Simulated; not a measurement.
# CH3Cl2FMoO2: results and run times by method

CH3Cl2FMoO2 has 10 atoms, and is taken here as neutral and with spin multiplicity 3, which need not be its ground state. A run at the CCSD(T)/def2-SVP level (138 basis functions) needed 5.3 min, on 2 threads of an Arm Neoverse V2. Every run below took under ten minutes.

Neighbour distances include: Mo–Cl 2.27 to 2.28 Å, Mo–F 1.86 Å, Mo–O 1.89 to 2.34 Å, Mo–C 2.64 Å. Single points, run with an electronic-structure code. Settings: unrestricted; core potential. Each run used 2 threads of an Arm Neoverse V2.
- MP2 (def2-TZVPP, 306 functions; 14 frozen orbitals): 41 s; energy −1277.40109 hartree, correlation energy −1.74772 hartree
- CCSD(T) (def2-SVP, 138 functions; 14 frozen orbitals): 5.3 min; energy −1276.29482 hartree, correlation energy −1.34666 hartree

No ratio is drawn from the two times, since the runs differ in settings.

The CCSD(T)/def2-SVP run was launched with `dft run input.yaml --threads 2 --pin off --max-ram 6090MiB --events-out events.jsonl --progress --plain --runs-dir runs`.

Each time is the wall time of a single run on a host shared with other jobs, which makes it rough. The program was a development build of December 2026, and later builds may differ in speed. Unless noted, its times include a search for a lower state from other starts. Results belong to these settings; their convergence is not shown here.
